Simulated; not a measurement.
Timings for GaGeH4F: BLYP, CCSD(T) and more

GaGeH4F (SMILES [F][GaH][GeH3]) has 7 atoms, and is taken here as neutral and with spin multiplicity 1. A run at the CCSD(T)/def2-QZVPP level (355 basis functions) needed 4.1 min, on one NVIDIA H100 GPU and 2 threads of an AMD EPYC 7R13 (Zen 3).

Neighbour distances: Ga–Ge 2.44 Å, Ga–F 1.76 Å, Ge–H 1.54 Å, Ga–H 1.56 Å. Single points, computed with an electronic-structure code.

Method     Basis                       Energy (hartree)  Correlation energy (hartree)  HOMO–LUMO gap (eV)  Dipole (D)  Wall time  Hardware                                            Notes
BLYP-D4    def2-TZVPP (183 functions)  −4104.30956       –                             4.13                –           1.9 s      2 threads, AMD EPYC 7R13 (Zen 3)
revPBE-D4  def2-TZVPP (183 functions)  −4103.86383       –                             4.25                –           1.7 s      2 threads, AMD EPYC 7R13 (Zen 3)
B97M-V     def2-TZVPP (183 functions)  −4103.39846       –                             4.57                –           7.0 s      2 threads, AMD EPYC 7R13 (Zen 3)
r²SCAN-D4  def2-TZVPP (183 functions)  −4104.12824       –                             4.69                2.14        4.1 s      2 threads, AMD EPYC 7R13 (Zen 3)                    also forces
HSE06-D4   def2-TZVPP (183 functions)  −4103.57286       –                             5.35                –           2.8 s      2 threads, AMD EPYC 7R13 (Zen 3)
PBE0-D4    def2-TZVPP (183 functions)  −4103.57770       –                             6.11                –           2.5 s      2 threads, AMD EPYC 7R13 (Zen 3)
ωB97X-V    def2-TZVPP (183 functions)  −4103.78753       –                             10.26               –           6.5 s      2 threads, AMD EPYC 7R13 (Zen 3)
PBE-QIDH   def2-TZVPP (183 functions)  −4102.89876       –                             –                   –           4.4 s      2 threads, AMD EPYC 7R13 (Zen 3)                    19 frozen orbitals
MP2        def2-TZVPP (183 functions)  −4101.21257       −0.74342                      –                   –           2.7 s      2 threads, AMD EPYC 7R13 (Zen 3)                    19 frozen orbitals
RPA@PBE    def2-TZVPP (183 functions)  −4101.56463       −1.17052                      –                   –           4.2 s      2 threads, AMD EPYC 7R13 (Zen 3)                    19 frozen orbitals
CCSD(T)    def2-SVP (98 functions)     −4100.48999       −0.66273                      –                   –           5.5 s      2 threads, AMD EPYC 7R13 (Zen 3)                    19 frozen orbitals
CCSD(T)    def2-QZVPP (355 functions)  −4101.84301       −1.28605                      –                   –           4.1 min    1 × NVIDIA H100 + 2 threads, AMD EPYC 7R13 (Zen 3)  19 frozen orbitals

On like hardware and at like settings, PBE-QIDH/def2-TZVPP took about 2.6 times as long as revPBE-D4/def2-TZVPP, MP2/def2-TZVPP about 1.6 times and RPA@PBE/def2-TZVPP about 2.5 times. No ratio to revPBE-D4/def2-TZVPP is drawn for r²SCAN-D4/def2-TZVPP, CCSD(T)/def2-SVP or CCSD(T)/def2-QZVPP, since the runs differ in hardware or settings.

The CCSD(T)/def2-QZVPP run was launched with:
    dft run in.yaml --threads 2 --pin off --events-out ev --progress --plain --max-ram 22528MiB --backend cuda --devices 0, --max-vram 18GiB

Each time is the wall time of a single run on a host shared with other jobs, which makes it rough. Other jobs may have used the GPU too. The times of the program are those of a development build of December 2026. Unless noted, its times include a search for a lower state from other starts. Results belong to these settings; their convergence is not shown here.
